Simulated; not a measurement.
# AlSiNH3: results and run times by method

AlSiNH3 has 6 atoms, and is taken here with a charge of −1 and with spin multiplicity 1. A run at the CCSD(T)/def2-TZVPPD level (184 basis functions) finished in 7.5 s, on 2 threads of an AMD EPYC 9R45 (Zen 5).

Neighbour distances include: Al–Si 2.53 Å, Si–N 1.76 Å, Al–N 1.82 Å, Si–H 1.53 Å. Single points, computed with an electronic-structure code. Settings: def2-TZVPPD (184 functions). Each run used 2 threads of an AMD EPYC 9R45 (Zen 5).
- PBE-D4: 0.75 s; energy −588.21354 hartree
- r²SCAN-D4: 1.2 s; energy −588.47298 hartree
- B3LYP-D4: 1.1 s; energy −588.61407 hartree
- PBE0-D4: 0.90 s; energy −588.26102 hartree, HOMO–LUMO gap 3.71 eV
- ωB97M-V: 3.0 s; energy −588.49823 hartree
- CCSD(T) (11 frozen orbitals): 7.5 s; energy −587.56741 hartree, correlation energy −0.47062 hartree

On like hardware and at like settings, ωB97M-V took about 2.4 times as long as r²SCAN-D4, and CCSD(T) about 6.0 times. No ratio to r²SCAN-D4 is drawn for PBE0-D4, because of a very short run.

The CCSD(T) run was launched with `dft run in.yaml --threads 2 --pin off --events-out ev --progress --plain --max-ram 4352MiB`.

Times are wall-clock times, each measured once on a shared host, where other jobs can slow it. The program was a development build of December 2026, and later builds may differ in speed. Unless noted, its times include a search for a lower state from other starts. The results hold for the settings shown, and need not be converged.
